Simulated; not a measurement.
# C5H7FO2: results and run times by method

C5H7FO2 (SMILES CC1CC(=O)C(F)O1) has 15 atoms, and is taken here as neutral and with spin multiplicity 1. A run at the CCSD(T)/def2-SVP level (147 basis functions) took 67 s, on 2 threads of an Intel Xeon Platinum 8259CL (Cascade Lake).

Neighbour distances: C–F 1.39 Å, C–O 1.20 to 1.46 Å, C–C 1.51 to 1.54 Å, C–H 1.10 to 1.11 Å. Single points, computed with an electronic-structure code. Each one ran with 2 threads of an Intel Xeon Platinum 8259CL (Cascade Lake).

| Method | Basis | Energy (hartree) | Correlation energy (hartree) | Wall time | Notes |
| --- | --- | --- | --- | --- | --- |
| MP2 | def2-TZVPP (346 functions) | −444.27969 | −1.52827 | 23 s | 8 frozen orbitals |
| CCSD(T) | def2-SVP (147 functions) | −443.53896 | −1.31002 | 67 s | 8 frozen orbitals |

No ratio is drawn from the two times, since the runs differ in settings.

Another geometry was used too. Neighbour distances: C–F 1.39 Å, C–O 1.19 to 1.44 Å, C–C 1.51 to 1.54 Å, C–H 1.09 to 1.10 Å. Single point, computed with an electronic-structure code. Settings: def2-SVP (147 functions); no search from other starts. r²SCAN-D4 took 3.6 s on 2 threads of an Intel Xeon Platinum 8259CL (Cascade Lake). Result: energy −444.46015 hartree, HOMO–LUMO gap 4.07 eV.

The CCSD(T)/def2-SVP run was launched with `dft run input.yaml --threads 2 --pin off --max-ram 5220MiB --events-out events.jsonl --progress --plain --runs-dir runs`.

Each time is the wall time of a single run on a shared host, where other jobs can slow it. The times of the program are those of a development build of December 2026. Unless noted, its times include a search for a lower state from other starts. Results belong to these settings; their convergence is not shown here.
